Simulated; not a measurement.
# CH3OSn at 2 levels of theory: results, times and hardware

CH3OSn (SMILES [CH2]1[O][SnH-]1) has 6 atoms, and is taken here with a charge of −1 and with spin multiplicity 1. A run at the r²SCAN-D4/def2-SVPD level (99 basis functions) needed 3.6 s, on 1 thread of an Intel Xeon at 2.5 GHz (Skylake/Cascade Lake). Every run below took under ten seconds.

Neighbour distances include: Sn–O 2.16 Å, Sn–C 2.18 Å, C–O 1.39 Å, Sn–H 1.92 Å. Single points, run with an electronic-structure code. Hardware for each run: 1 thread of an Intel Xeon at 2.5 GHz (Skylake/Cascade Lake).
- r²SCAN-D4 (def2-SVPD, 99 functions; no search from other starts; core potential): 3.6 s; energy −329.36677 hartree
- HF (STO-3G, 40 functions): 1.0 s; energy −6076.07089 hartree

No ratio is drawn from the two times, since the runs differ in settings.

The r²SCAN-D4/def2-SVPD run was launched with `dft run input.yaml --threads 1 --pin off --max-ram 2610MiB --events-out events.jsonl --progress --plain --runs-dir runs`.

Each time is the wall time of a single run on a shared host, where other jobs can slow it. The program was a development build of December 2026, and later builds may differ in speed. Unless noted, its times include a search for a lower state from other starts. Results belong to these settings; their convergence is not shown here.
